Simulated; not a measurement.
# The cost of calculations on C2H10BNSi

C2H10BNSi has 15 atoms, and is taken here with a charge of +1 and with spin multiplicity 2. A run at the ωB97X/def2-SVP level (124 basis functions) took 12 s, on 4 threads of an Intel Xeon Platinum 8581C (Emerald Rapids). Every run below took under a minute.

Neighbour distances include: Si–C 1.89 Å, B–Si 2.01 Å, C–N 1.45 Å, B–N 1.39 Å. Single point, run with an electronic-structure code. Settings: def2-SVP (124 functions); unrestricted. ωB97X took 12 s on 4 threads of an Intel Xeon Platinum 8581C (Emerald Rapids). Result: energy −450.74545 hartree.

Another geometry was used too. Neighbour distances include: Si–C 1.89 Å, B–Si 1.99 Å, C–N 1.43 Å, B–N 1.40 Å. The geometry need not be a minimum. Single point with forces, computed with an electronic-structure code. Settings: 6-31G (69 functions); unrestricted. r²SCAN50 took 4.1 s on 4 threads of an Intel Xeon Platinum 8581C (Emerald Rapids). Result: energy −450.72670 hartree.

The ωB97X/def2-SVP run was launched with `dft run in.yaml --threads 4 --pin off --events-out ev --progress --plain --max-ram 10444MiB`.

Each time is the wall time of a single run on a host shared with other jobs, which makes it rough. The times of the program are those of a development build of December 2026. Unless noted, its times include a search for a lower state from other starts. Results belong to these settings; their convergence is not shown here.
